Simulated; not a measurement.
# The cost of calculations on C5H8BN

C5H8BN (SMILES BC1=CC(N)C=C1) has 15 atoms, and is taken here as neutral and with spin multiplicity 1. A run at the r²SCAN-D4/def2-SVP level (138 basis functions) took 9.1 s, on 2 threads of an Intel Xeon at 2.5 GHz (Skylake/Cascade Lake). Every run below took under ten seconds.

Neighbour distances include: C–N 1.45 Å, C–C 1.33 to 1.50 Å, B–C 1.54 Å, N–H 1.01 Å. Single points, computed with an electronic-structure code. Each run used 2 threads of an Intel Xeon at 2.5 GHz (Skylake/Cascade Lake).

| Method | Basis | Energy (hartree) | HOMO–LUMO gap (eV) | Wall time | Notes |
| --- | --- | --- | --- | --- | --- |
| r²SCAN-D4 | def2-SVP (138 functions) | −274.50316 | 2.99 | 9.1 s | no search from other starts |
| HF | STO-3G (43 functions) | −269.71165 | – | 1.7 s |  |

No cost ratio is given, since the runs differ in settings.

The r²SCAN-D4/def2-SVP run was launched with `dft run input.yaml --threads 2 --pin off --max-ram 5220MiB --events-out events.jsonl --progress --plain --runs-dir runs`.

Times are wall-clock times, each measured once on a shared host, where other jobs can slow it. The times of the program are those of a development build of December 2026. Unless noted, its times include a search for a lower state from other starts. Results belong to these settings; their convergence is not shown here.
